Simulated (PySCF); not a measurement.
# How long does PBE0 take for ReOBr4?

ReOBr4 has 6 atoms, and is taken here as neutral and with spin multiplicity 2. A run at the PBE0 level (174 basis functions) finished in 25 s in PySCF, on 4 threads of an Arm Neoverse V2, building on an earlier run. Every run below took under a minute.

Neighbour distances: Re–Br 2.47 Å, Re–O 1.67 Å. Single points with forces, computed with PySCF 2.14.0. Settings: Re def2-SVP with ECP60, O def2-SVP, Br def2-SVP (174 functions); unrestricted; density fitting; started from an earlier run. Each one ran with 4 threads of an Arm Neoverse V2.
- BP86: 12 s; energy −10450.25215 hartree, dipole 0.20 D
- HF: 25 s; energy −10440.80427 hartree, dipole 0.23 D
- CAM-B3LYP: 38 s; energy −10449.39820 hartree, dipole 0.12 D
- PBE0: 25 s; energy −10447.71936 hartree, dipole 0.18 D

No ratio to BP86 is drawn for CAM-B3LYP or PBE0, because of a start from an earlier run. ⟨S²⟩ of the unrestricted determinant reaches 1.00, against 0.75 for a pure spin state.

The PBE0 run was launched with `OMP_NUM_THREADS=4 python run.py`.

Times are wall-clock times, each measured once on a host shared with other jobs, which makes it rough. The results hold for the settings shown, and need not be converged.
